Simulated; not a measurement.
# CH5F2GaSi: results and run times by method

CH5F2GaSi (SMILES F[SiH2][CH2][GaH][F]) has 10 atoms, and is taken here as neutral and with spin multiplicity 1. A run at the CCSD(T)/def2-SVP level (117 basis functions) took 9.6 s, on 2 threads of an Intel Xeon 6975P-C (Granite Rapids). Every run below took under ten seconds.

Neighbour distances include: Ga–F 1.77 Å, Ga–C 1.97 Å, Si–F 1.64 Å, Si–C 1.87 Å. Single points, computed with an electronic-structure code. Each one ran with 2 threads of an Intel Xeon 6975P-C (Granite Rapids).
- PBE0 (def2-TZVPD, 259 functions; also forces): 6.6 s; energy −2454.75806 hartree, HOMO–LUMO gap 7.15 eV, dipole 2.94 D
- MP2 (def2-TZVPP, 253 functions; 17 frozen orbitals): 4.5 s; energy −2453.10041 hartree, correlation energy −1.02650 hartree
- CCSD(T) (def2-SVP, 117 functions; 17 frozen orbitals): 9.6 s; energy −2452.28765 hartree, correlation energy −0.87077 hartree

No ratio to PBE0/def2-TZVPD is drawn for MP2/def2-TZVPP or CCSD(T)/def2-SVP, since the runs differ in settings.

Another geometry was used too. Neighbour distances include: Ga–F 1.76 Å, Ga–C 2.05 Å, Si–F 1.67 Å, Si–C 1.89 Å. Single point, run with an electronic-structure code. Settings: def2-SVP (117 functions); no search from other starts. r²SCAN-D4 took 1.3 s on 2 threads of an Intel Xeon 6975P-C (Granite Rapids). Result: energy −2454.58182 hartree, HOMO–LUMO gap 5.86 eV.

The CCSD(T)/def2-SVP run was launched with `dft run input.yaml --threads 2 --pin off --max-ram 4350MiB --events-out events.jsonl --progress --plain --runs-dir runs`.

Each time is the wall time of a single run on a host shared with other jobs, which makes it rough. The times of the program are those of a development build of December 2026. Unless noted, its times include a search for a lower state from other starts. The results hold for the settings shown, and need not be converged.
